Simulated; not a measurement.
# What HF and r²SCAN cost for Si3H4

Si3H4 (SMILES [SiH]=[SiH][SiH2-]) has 7 atoms, and is taken here with a charge of −1 and with spin multiplicity 2. A run at the r²SCAN-D4/def2-SVPD level (104 basis functions) needed 2.3 s, on 2 threads of an Intel Xeon 6975P-C (Granite Rapids).

Neighbour distances: Si–Si 2.22 Å, Si–H 1.51 to 1.55 Å. Single points, computed with an electronic-structure code. Settings: unrestricted. Each one ran with 2 threads of an Intel Xeon 6975P-C (Granite Rapids).
- r²SCAN-D4 (def2-SVPD, 104 functions; no search from other starts): 2.3 s; energy −870.47534 hartree
- HF (STO-3G, 31 functions): 0.44 s; energy −858.80941 hartree

No cost ratio is given, since the runs differ in settings. ⟨S²⟩ of the unrestricted determinant reaches 0.92, against 0.75 for a pure spin state.

The r²SCAN-D4/def2-SVPD run was launched with `dft run input.yaml --threads 2 --pin off --max-ram 4350MiB --events-out events.jsonl --progress --plain --runs-dir runs`.

Each time is the wall time of a single run on a shared host, where other jobs can slow it. The times of the program are those of a development build of December 2026. Unless noted, its times include a search for a lower state from other starts. Results belong to these settings; their convergence is not shown here.
